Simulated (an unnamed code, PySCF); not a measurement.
# C3H3N: results and run times by method

C3H3N (SMILES C=C=C=N) has 7 atoms, and is taken here as neutral and with spin multiplicity 3, which need not be its ground state. A run at the CAM-B3LYP-D3(BJ)/def2-TZVPD level (175 basis functions) took 9.5 s in the unnamed code, on 2 threads of an Arm Neoverse V2.

Neighbour distances: C–N 1.23 Å, C–C 1.27 to 1.31 Å, N–H 1.02 Å, C–H 1.09 Å. Single point, computed with PySCF 2.14.0. Settings: SBKJC (38 functions); unrestricted; core potential; CCSD(T). Result: energy −27.93591 hartree, correlation energy −0.33354 hartree.

Neighbour distances: C–N 1.23 Å, C–C 1.27 to 1.31 Å, N–H 1.02 Å, C–H 1.09 Å. Single point with forces, run with the unnamed code. Settings: def2-TZVPD (175 functions); unrestricted. CAM-B3LYP-D3(BJ) took 9.5 s on 2 threads of an Arm Neoverse V2. Result: energy −170.66848 hartree, dipole 1.29 D.

The CAM-B3LYP-D3(BJ)/def2-TZVPD run was launched with `dft run in.yaml --threads 2 --pin off --events-out ev --progress --plain --max-ram 4352MiB`.

Times are wall-clock times, each measured once on a host shared with other jobs, which makes it rough. The unnamed code was a development build of December 2026, and later builds may differ in speed. Unless noted, its times include a search for a lower state from other starts. Results belong to these settings; their convergence is not shown here.
